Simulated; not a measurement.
# What PBE and CCSD(T) cost for C3H5ClSn

C3H5ClSn has 10 atoms, and is taken here as neutral and with spin multiplicity 1. A run at the CCSD(T)/def2-TZVPP level (255 basis functions) needed 3.7 min, on 4 threads of an Arm Neoverse V2. Every run below took under five minutes.

Neighbour distances include: Sn–C 2.14 to 2.60 Å, C–Cl 1.71 Å, C–C 1.34 to 1.51 Å, Sn–H 1.71 Å. Single points, computed with an electronic-structure code. Settings: core potential. Each run used 4 threads of an Arm Neoverse V2.

| Method | Basis | Energy (hartree) | Correlation energy (hartree) | HOMO–LUMO gap (eV) | Dipole (D) | Wall time | Notes |
| --- | --- | --- | --- | --- | --- | --- | --- |
| PBE-D4 | def2-TZVPP (255 functions) | −791.47623 | – | 4.57 | 1.88 | 2.7 s | also forces |
| r²SCAN-D4 | def2-TZVPP (255 functions) | −791.79518 | – | 5.03 | 2.03 | 5.5 s | also forces |
| B3LYP-D4 | def2-TZVPP (255 functions) | −791.91903 | – | 5.95 | 2.01 | 5.5 s | also forces |
| PBE0-D4 | def2-TZVPP (255 functions) | −791.53398 | – | 6.41 | – | 3.3 s |  |
| ωB97X-V | def2-TZVPP (255 functions) | −791.69447 | – | 10.45 | – | 8.5 s |  |
| B2PLYP | def2-TZVPP (255 functions) | −791.36497 | – | – | – | 6.5 s | 12 frozen orbitals |
| MP2 | def2-QZVPP (473 functions) | −790.63054 | −1.26953 | – | – | 22 s | 12 frozen orbitals |
| CCSD(T) | def2-TZVPP (255 functions) | −790.42657 | −1.08512 | – | – | 3.7 min | 12 frozen orbitals |

With matching settings and hardware, r²SCAN-D4/def2-TZVPP took about 2.0 times as long as PBE-D4/def2-TZVPP, and B3LYP-D4/def2-TZVPP about 2.0 times. No ratio to PBE-D4/def2-TZVPP is drawn for the other higher levels, since the runs differ in settings.

The CCSD(T)/def2-TZVPP run was launched with `dft run in.yaml --threads 4 --pin off --events-out ev --progress --plain --max-ram 10444MiB`.

Each time is the wall time of a single run on a host shared with other jobs, which makes it rough. The program was a development build of December 2026, and later builds may differ in speed. Unless noted, its times include a search for a lower state from other starts. Results belong to these settings; their convergence is not shown here.
